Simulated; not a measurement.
# CsAsF6 at 4 levels of theory: results, times and hardware

The system is a crystal of composition CsAsF6. A run at the HSE06 level (8 atoms, 4×4×4 k mesh) took 1.8 min, on 4 threads of an Arm Neoverse V1.

Cell: 8 atoms, space group R-3, edges of 5.168 Å, angles of 96.3°, 16.92 Å³ per atom. Single points with forces and stress, run with an electronic-structure code. Settings: no spin polarisation.
- PBE (plane waves to 420 eV with PAW; 6×6×6 mesh; also bands on a path): 5.8 s on 4 threads of an Arm Neoverse V1; gap 5.92 eV, pressure 4.4 GPa, largest force 0.703 eV/Å
- r²SCAN (plane waves to 500 eV with PAW; 4×4×4 mesh): 7.6 s on 2 threads of an Arm Neoverse V2; gap 6.78 eV, pressure 0.0 GPa, largest force 0.001 eV/Å
- HSE06 (plane waves to 420 eV with PAW; 4×4×4 mesh; also bands on a path): 1.8 min on 4 threads of an Arm Neoverse V1; gap 8.37 eV, pressure 0.1 GPa, largest force 0.253 eV/Å
- PBE0 (plane waves to 420 eV with PAW; 4×4×4 mesh; also bands on a path): 1.8 min on 4 threads of an Arm Neoverse V1; gap 9.14 eV, pressure 0.1 GPa, largest force 0.245 eV/Å

No ratio to PBE is drawn for r²SCAN, HSE06 or PBE0, since the runs differ in hardware or settings.

Starting cell: 8 atoms, space group R-3, edges of 5.395 Å, angles of 96.8°, 19.18 Å³ per atom. Relaxation of cell and atoms, run with an electronic-structure code. Further output: fields on a grid. Settings: plane waves to 500 eV with PAW; a 4×4×4 k mesh; no spin polarisation. r²SCAN took 48 s on 4 threads of an Arm Neoverse V1. Result: relaxed volume 16.92 Å³/atom, gap 6.78 eV.

The HSE06 run was launched with `dft run input.yaml --threads 4 --pin off --max-ram 5529MiB --backend cpu --events-out ev --progress --plain --runs-dir out`.

Each time is the wall time of a single run on a host shared with other jobs, which makes it rough. The times of the program are those of a development build of December 2026. Gaps are read on the k mesh, which can miss the band edges. The results hold for the settings shown, and need not be converged.
